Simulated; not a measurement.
How long does r²SCAN take for NaB2GeH3?

NaB2GeH3 has 7 atoms, and is taken here as neutral and with spin multiplicity 1. A run at the r²SCAN-D4/def2-SVP level (90 basis functions) finished in 1.7 s, on 2 threads of an Arm Neoverse V1.

Neighbour distances include: Na–Ge 2.79 Å, B–Ge 2.06 to 2.42 Å, Na–B 2.52 to 2.53 Å, B–B 1.48 Å. Single points, run with an electronic-structure code. Hardware for each run: 2 threads of an Arm Neoverse V1.

Method     Basis                    Energy (hartree)  Wall time  Notes
r²SCAN-D4  def2-SVP (90 functions)  −2290.31143       1.7 s      no search from other starts
HF         STO-3G (40 functions)    −2261.96173       0.18 s

No cost ratio is given, since the runs differ in settings.

The r²SCAN-D4/def2-SVP run was launched with:
    dft run input.yaml --threads 2 --pin off --max-ram 4350MiB --events-out events.jsonl --progress --plain --runs-dir runs

Each time is the wall time of a single run on a shared host, where other jobs can slow it. The program was a development build of December 2026, and later builds may differ in speed. Unless noted, its times include a search for a lower state from other starts. Results belong to these settings; their convergence is not shown here.
